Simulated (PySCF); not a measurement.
# How long does PBE0 take for C6H14GaNO?

C6H14GaNO (SMILES CN=CC1CC[O+]([GaH3-])C1) has 23 atoms, and is taken here as neutral and with spin multiplicity 1. An NMR calculation at the PBE0/pcSseg-1 level (247 basis functions) took 69 s in PySCF, on 1 thread of an Arm Neoverse V2. Every run below took under five minutes.

Neighbour distances include: Ga–O 2.12 Å, C–O 1.43 to 1.44 Å, C–N 1.26 to 1.43 Å, C–C 1.51 to 1.54 Å. NMR calculations, run with PySCF 2.14.0 (with in-house routines). Settings: pcSseg-1 (247 functions); density fitting. Each one ran with 1 thread of an Arm Neoverse V2.
- PBE0 (continuum solvent, chloroform; also field gradients): 69 s; mean C shielding 111.3 ppm, mean H shielding 27.37 ppm, HOMO–LUMO gap 7.23 eV
- ωB97X-D: 87 s; mean C shielding 111.8 ppm, mean H shielding 27.53 ppm, HOMO–LUMO gap 10.59 eV

No cost ratio is given, since the runs differ in settings.

Each time is the wall time of a single run on a shared host, where other jobs can slow it. The results hold for the settings shown, and need not be converged.
